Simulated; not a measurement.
LaTi31O63 at 3 levels of theory: results, times and hardware

The system is a supercell of composition LaTi31O63 with a charge of +1 per cell. A run at the HSE06 level (95 atoms, 1×1×1 k mesh) needed 16 s, on one NVIDIA H100 GPU and 4 threads of an AMD EPYC 7R13 (Zen 3). Every run below took under a minute.

Cell: 95 atoms, edges of 11.017, 11.017 and 13.134 Å, angles of 53.4°, 53.4° and 73.2°, 10.76 Å³ per atom. Single points with forces, run with an electronic-structure code. Settings: no spin polarisation. Each one ran with one NVIDIA H100 GPU and 4 threads of an AMD EPYC 7R13 (Zen 3).

Method  Basis                         k mesh         Gap (eV)  Largest force (eV/Å)  Wall time
PBE     PAW (an earlier set), 420 eV  1×1×1 shifted  2.23      0.101                 2.6 s
r²SCAN  PAW (an earlier set), 500 eV  1×1×1          2.47      0.360                 2.3 s
HSE06   PAW (an earlier set), 420 eV  1×1×1          3.64      0.845                 16 s

No ratio to PBE is drawn for r²SCAN or HSE06, since the runs differ in settings.

Each time is the wall time of a single run on a host shared with other jobs, which makes it rough. Other jobs may have used the GPU too. The program was a development build of December 2026, and later builds may differ in speed. Gaps lie between the cell's highest filled and lowest empty level on the k mesh. The 1×1×1 mesh is coarse, and a denser one would cost more. The results hold for the settings shown, and need not be converged.
